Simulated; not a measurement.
# The cost of calculations on CrO3Br

CrO3Br has 5 atoms, and is taken here with a charge of −1 and with spin multiplicity 3, which need not be its ground state. A run at the PBE0-D4/def2-TZVPD level (225 basis functions) took 26 s, on 4 threads of an AMD EPYC 7B13 (Zen 3). Every run below took under a minute.

Neighbour distances: Cr–Br 2.41 Å, Cr–O 1.60 Å. Single points, run with an electronic-structure code. Settings: def2-TZVPD (225 functions); unrestricted; no search from other starts. Each run used 4 threads of an AMD EPYC 7B13 (Zen 3).
- PBE-D4 (started from an earlier run): 11 s; energy −3843.73890 hartree
- r²SCAN-D4 (started from an earlier run): 24 s; energy −3844.40706 hartree
- PBE0-D4: 26 s; energy −3843.74755 hartree

No ratio to PBE-D4 is drawn for r²SCAN-D4 or PBE0-D4, because of different settings or a start from an earlier run. The highest filled level lies above zero in at least one run, where the extra charge is then held only by the finite basis.

The PBE0-D4 run was launched with `dft run in.yaml --threads 4 --pin off --events-out ev --progress --plain --max-ram 3916MiB`.

Times are wall-clock times, each measured once on a shared host, where other jobs can slow it. The program was a development build of December 2026, and later builds may differ in speed. The results hold for the settings shown, and need not be converged.
